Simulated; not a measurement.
# GaGeH5Te at 11 levels of theory: results, times and hardware

GaGeH5Te (SMILES [GeH3][GaH][TeH]) has 8 atoms, and is taken here as neutral and with spin multiplicity 1. A run at the CCSD(T)/def2-TZVPP level (216 basis functions) took 2.6 min, on 4 threads of an Arm Neoverse V2.

Neighbour distances include: Ga–Te 2.52 Å, Ga–Ge 2.44 Å, Te–H 1.66 Å, Ge–H 1.54 Å. Single points, computed with an electronic-structure code. Settings: core potential. Hardware for each run: 4 threads of an Arm Neoverse V2.

| Method | Basis | Energy (hartree) | Correlation energy (hartree) | HOMO–LUMO gap (eV) | Dipole (D) | Wall time | Notes |
| --- | --- | --- | --- | --- | --- | --- | --- |
| LDA | def2-TZVPP (216 functions) | −4266.29963 | – | 3.19 | – | 1.1 s |  |
| BLYP-D4 | def2-TZVPP (216 functions) | −4272.99369 | – | 3.20 | – | 1.9 s |  |
| B97M-V | def2-TZVPP (216 functions) | −4272.15400 | – | 3.52 | – | 7.5 s |  |
| r²SCAN-D4 | def2-TZVPP (216 functions) | −4273.00469 | – | 3.65 | 0.37 | 4.4 s | also forces |
| HSE06-D4 | def2-TZVPP (216 functions) | −4272.41486 | – | 4.16 | – | 3.3 s |  |
| PBE0-D4 | def2-TZVPP (216 functions) | −4272.41753 | – | 4.91 | – | 3.1 s |  |
| r²SCANh-D4 | def2-TZVPP (216 functions) | −4272.97520 | – | 4.25 | – | 4.7 s |  |
| PBE-QIDH | def2-TZVPP (216 functions) | −4271.58315 | – | – | – | 5.5 s | 22 frozen orbitals |
| MP2 | def2-QZVPP (410 functions) | −4270.27828 | −1.63252 | – | – | 18 s | 22 frozen orbitals |
| RPA@PBE | def2-TZVPP (216 functions) | −4269.89427 | −1.40588 | – | – | 4.3 s | 22 frozen orbitals |
| CCSD(T) | def2-TZVPP (216 functions) | −4269.54902 | −0.98723 | – | – | 2.6 min | 22 frozen orbitals |

With matching settings and hardware, PBE-QIDH/def2-TZVPP took about 5.0 times as long as LDA/def2-TZVPP, RPA@PBE/def2-TZVPP about 3.9 times and CCSD(T)/def2-TZVPP about 140 times. No ratio to LDA/def2-TZVPP is drawn for r²SCAN-D4/def2-TZVPP or MP2/def2-QZVPP, since the runs differ in settings.

The CCSD(T)/def2-TZVPP run was launched with `dft run in.yaml --threads 4 --pin off --events-out ev --progress --plain --max-ram 10444MiB`.

Each time is the wall time of a single run on a host shared with other jobs, which makes it rough. The times of the program are those of a development build of December 2026. Unless noted, its times include a search for a lower state from other starts. Results belong to these settings; their convergence is not shown here.
